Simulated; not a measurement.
Si3NH4: results and run times by method

Si3NH4 (SMILES N1[SiH]=[Si][SiH2]1) has 8 atoms, and is taken here as neutral and with spin multiplicity 2. A run at the r²SCAN-D4/def2-SVP level (88 basis functions) needed 1.7 s, on 2 threads of an Intel Xeon 6975P-C (Granite Rapids). Every run below took under ten seconds.

Neighbour distances: Si–Si 2.29 to 2.36 Å, Si–N 1.72 to 1.77 Å, Si–H 1.48 Å, N–H 1.01 Å. Single points, computed with an electronic-structure code. Settings: unrestricted. Hardware for each run: 2 threads of an Intel Xeon 6975P-C (Granite Rapids).

Method     Basis                    Energy (hartree)  Wall time  Notes
r²SCAN-D4  def2-SVP (88 functions)  −925.14456        1.7 s      no search from other starts
HF         STO-3G (36 functions)    −912.78382        0.24 s

No cost ratio is given, since the runs differ in settings.

The r²SCAN-D4/def2-SVP run was launched with:
    dft run input.yaml --threads 2 --pin off --max-ram 4350MiB --events-out events.jsonl --progress --plain --runs-dir runs

Times are wall-clock times, each measured once on a shared host, where other jobs can slow it. The times of the program are those of a development build of December 2026. Unless noted, its times include a search for a lower state from other starts. The results hold for the settings shown, and need not be converged.
